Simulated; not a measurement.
CH4BF2Sb: results and run times by method

CH4BF2Sb (SMILES C[BH][Sb]([F])[F]) has 9 atoms, and is taken here as neutral and with spin multiplicity 3, which need not be its ground state. A run at the revPBE0/def2-mTZVPP level (142 basis functions) needed 10 s, on 4 threads of an Intel Xeon Platinum 8581C (Emerald Rapids). Every run below took under a minute.

Neighbour distances include: Sb–F 1.92 Å, B–Sb 2.29 Å, B–C 1.54 Å, C–H 1.09 to 1.11 Å. Single points, run with an electronic-structure code. Settings: unrestricted. Each one ran with 4 threads of an Intel Xeon Platinum 8581C (Emerald Rapids).

Method     Basis                        Energy (hartree)  Wall time  Notes
revPBE0    def2-mTZVPP (142 functions)  −505.26879        10 s       density fitting; core potential
B2GP-PLYP  STO-3G (51 functions)        −6513.57800       2.6 s      22 frozen orbitals; also forces

No cost ratio is given, since the runs differ in settings.

The revPBE0/def2-mTZVPP run was launched with:
    dft run in.yaml --threads 4 --pin off --events-out ev --progress --plain --max-ram 10444MiB

Each time is the wall time of a single run on a shared host, where other jobs can slow it. The program was a development build of December 2026, and later builds may differ in speed. Unless noted, its times include a search for a lower state from other starts. The results hold for the settings shown, and need not be converged.
